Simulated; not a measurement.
# Timings for CH3BFMg: HF and r²SCAN

CH3BFMg has 7 atoms, and is taken here with a charge of +1 and with spin multiplicity 1. A run at the r²SCAN-D4/def2-SVP level (75 basis functions) needed 4.5 s, on 1 thread of an AMD EPYC (Zen 3). Every run below took under ten seconds.

Neighbour distances include: Mg–F 1.68 Å, Mg–C 2.26 Å, Mg–B 2.33 Å, B–C 1.41 Å. Single points, run with an electronic-structure code. Each one ran with 1 thread of an AMD EPYC (Zen 3).

| Method | Basis | Energy (hartree) | Wall time | Notes |
| --- | --- | --- | --- | --- |
| r²SCAN-D4 | def2-SVP (75 functions) | −364.09558 | 4.5 s | no search from other starts |
| HF | STO-3G (27 functions) | −358.49025 | 0.46 s |  |

No ratio is drawn from the two times, since the runs differ in settings.

The r²SCAN-D4/def2-SVP run was launched with `dft run input.yaml --threads 1 --pin off --max-ram 2610MiB --events-out events.jsonl --progress --plain --runs-dir runs`.

Times are wall-clock times, each measured once on a host shared with other jobs, which makes it rough. The times of the program are those of a development build of December 2026. Unless noted, its times include a search for a lower state from other starts. The results hold for the settings shown, and need not be converged.
